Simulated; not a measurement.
# CFNaO: results and run times by method

CFNaO (SMILES F[C+]1[O][Na-]1) has 4 atoms, and is taken here as neutral and with spin multiplicity 1. A run at the r²SCAN-D4/def2-SVP level (57 basis functions) finished in 0.74 s, on 2 threads of an Arm Neoverse V2. Every run below took under ten seconds.

Neighbour distances: Na–O 1.91 Å, Na–C 2.19 Å, C–F 1.43 Å, C–O 1.22 Å. Single points, computed with an electronic-structure code. Each one ran with 2 threads of an Arm Neoverse V2.
- r²SCAN-D4 (def2-SVP, 57 functions; no search from other starts): 0.74 s; energy −375.09660 hartree
- HF (STO-3G, 24 functions): 0.06 s; energy −369.10704 hartree

No cost ratio is given, since the runs differ in settings.

The r²SCAN-D4/def2-SVP run was launched with `dft run input.yaml --threads 2 --pin off --max-ram 4350MiB --events-out events.jsonl --progress --plain --runs-dir runs`.

Each time is the wall time of a single run on a shared host, where other jobs can slow it. The program was a development build of December 2026, and later builds may differ in speed. Unless noted, its times include a search for a lower state from other starts. The results hold for the settings shown, and need not be converged.
